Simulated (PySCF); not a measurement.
# C6H14O at 2 levels of theory: results, times and hardware

C6H14O (SMILES CCC(CC)CO) has 21 atoms, and is taken here as neutral and with spin multiplicity 1. An NMR calculation at the PBE0/3-21G level (91 basis functions) finished in 7.0 s in PySCF, on 1 thread of an AMD EPYC 9R45 (Zen 5). Every run below took under a minute.

Neighbour distances: C–O 1.41 Å, C–C 1.52 to 1.54 Å, O–H 0.96 Å, C–H 1.09 to 1.10 Å. NMR calculations, computed with PySCF 2.14.0 (with in-house routines). Settings: density fitting. Each run used 1 thread of an AMD EPYC 9R45 (Zen 5).
- OLYP (pcSseg-1, 189 functions): 16 s; mean C shielding 144.4 ppm, mean H shielding 30.22 ppm, HOMO–LUMO gap 6.14 eV
- PBE0 (3-21G, 91 functions; also fields on a grid): 7.0 s; mean C shielding 176.2 ppm, mean H shielding 31.69 ppm, HOMO–LUMO gap 9.96 eV

No ratio is drawn from the two times, since the runs differ in settings.

Times are wall-clock times, each measured once on a shared host, where other jobs can slow it. The results hold for the settings shown, and need not be converged.
